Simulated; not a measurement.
# What PBE and CCSD(T) cost for C4H15NO4Ti

C4H15NO4Ti has 25 atoms, and is taken here as neutral and with spin multiplicity 1. A run at the CCSD(T)/def2-TZVP level (400 basis functions) took 36 s, on one NVIDIA H100 GPU and 4 threads of an AMD EPYC 7R13 (Zen 3). Every run below took under a minute.

Neighbour distances include: Ti–O 1.78 to 1.83 Å, Ti–N 2.30 Å, C–O 1.38 Å, N–H 1.02 Å. Single points, run with an electronic-structure code. Hardware for each run: one NVIDIA H100 GPU and 4 threads of an AMD EPYC 7R13 (Zen 3).

| Method | Basis | Energy (hartree) | Dipole (D) | Wall time | Notes |
| --- | --- | --- | --- | --- | --- |
| LDA | def2-TZVPP | −1360.85612 | 0.31 | 2.3 s | also forces |
| PBE-D4 | def2-TZVPP | −1366.18722 | 0.49 | 2.3 s | also forces |
| B97M-V | def2-TZVPP | −1366.68008 | 0.70 | 3.8 s | also forces |
| r²SCAN-D4 | def2-TZVPP | −1366.69734 | 0.59 | 2.8 s | also forces |
| B3LYP-D4 | def2-TZVPP | −1367.05381 | 0.54 | 2.5 s | also forces |
| PBE0-D4 | def2-TZVPP | −1366.20989 | 0.63 | 2.5 s | also forces |
| ωB97M-V | def2-TZVPP | −1366.70486 | 0.64 | 4.7 s | also forces |
| B2PLYP | def2-TZVPP | −1366.43401 | – | 3.4 s |  |
| MP2 | def2-TZVPP | −1365.23413 | – | 2.2 s |  |
| CCSD(T) | def2-TZVP (400 functions) | −1365.30030 | – | 36 s |  |

No ratio to PBE-D4/def2-TZVPP is drawn for the higher levels, because of different settings or a GPU on a shared host.

Each time is the wall time of a single run on a shared host, where other jobs can slow it. Other jobs may have used the GPU too. The program was a development build of December 2026, and later builds may differ in speed. Unless noted, its times include a search for a lower state from other starts. The results hold for the settings shown, and need not be converged.
